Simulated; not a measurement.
# What PBE and HSE06 cost for Cd16ZnSe16

The system is a supercell of composition Cd16ZnSe16 with a charge of +2 per cell. A run at the HSE06 level (33 atoms, 1×1×1 shifted k mesh) took 16 s, on one NVIDIA H100 GPU and 2 threads of an AMD EPYC 7R13 (Zen 3), building on an earlier run. Every run below took under a minute.

Cell: 33 atoms, edges of 8.680, 8.680 and 14.156 Å, angles of 90°, 90° and 120°, 27.99 Å³ per atom. Single points with forces, computed with an electronic-structure code. Settings: a 1×1×1 shifted k mesh; no spin polarisation. Hardware for each run: one NVIDIA H100 GPU and 2 threads of an AMD EPYC 7R13 (Zen 3).

| Method | Basis | Gap (eV) | Largest force (eV/Å) | Wall time | Notes |
| --- | --- | --- | --- | --- | --- |
| PBE | PAW (an earlier set), 550 eV | 2.21 | 0.030 | 4.7 s |  |
| r²SCAN | PAW (an earlier set), 500 eV | 2.57 | 0.206 | 2.6 s |  |
| HSE06 | PAW (an earlier set), 420 eV | – | 0.187 | 16 s | started from an earlier run; also populations and analysis of states |

No ratio to PBE is drawn for r²SCAN or HSE06, since the runs differ in settings. At one k point in this cell, the results of HSE06 may be off.

Each time is the wall time of a single run on a shared host, where other jobs can slow it. Other jobs may have used the GPU too. The times of the program are those of a development build of December 2026. Gaps lie between the cell's highest filled and lowest empty level on the k mesh. The 1×1×1 mesh is coarse, and a denser one would cost more. Results belong to these settings; their convergence is not shown here.
